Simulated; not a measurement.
# Timings for NiP2HF7: PBE, PBE0 and more

NiP2HF7 has 11 atoms, and is taken here with a charge of +1 and with spin multiplicity 2. A run at the PBE0-D4/def2-TZVP level (342 basis functions) needed 2.2 min, on 4 threads of an Intel Xeon Platinum 8175M (Skylake). Every run below took under five minutes.

Neighbour distances: Ni–P 2.08 Å, Ni–F 1.81 Å, P–F 1.60 Å, Ni–H 1.46 Å. Single points, computed with an electronic-structure code. Settings: def2-TZVP (342 functions); unrestricted; no search from other starts. Each one ran with 4 threads of an Intel Xeon Platinum 8175M (Skylake).

| Method | Energy (hartree) | Wall time | Notes |
| --- | --- | --- | --- |
| PBE-D4 | −2889.64276 | 23 s | started from an earlier run |
| r²SCAN-D4 | −2890.48311 | 47 s | started from an earlier run |
| PBE0-D4 | −2889.63278 | 2.2 min |  |

No ratio to PBE-D4 is drawn for r²SCAN-D4 or PBE0-D4, because of different settings or a start from an earlier run.

The PBE0-D4 run was launched with `dft run in.yaml --threads 4 --pin off --events-out ev --progress --plain --max-ram 8704MiB`.

Each time is the wall time of a single run on a shared host, where other jobs can slow it. The times of the program are those of a development build of December 2026. Results belong to these settings; their convergence is not shown here.
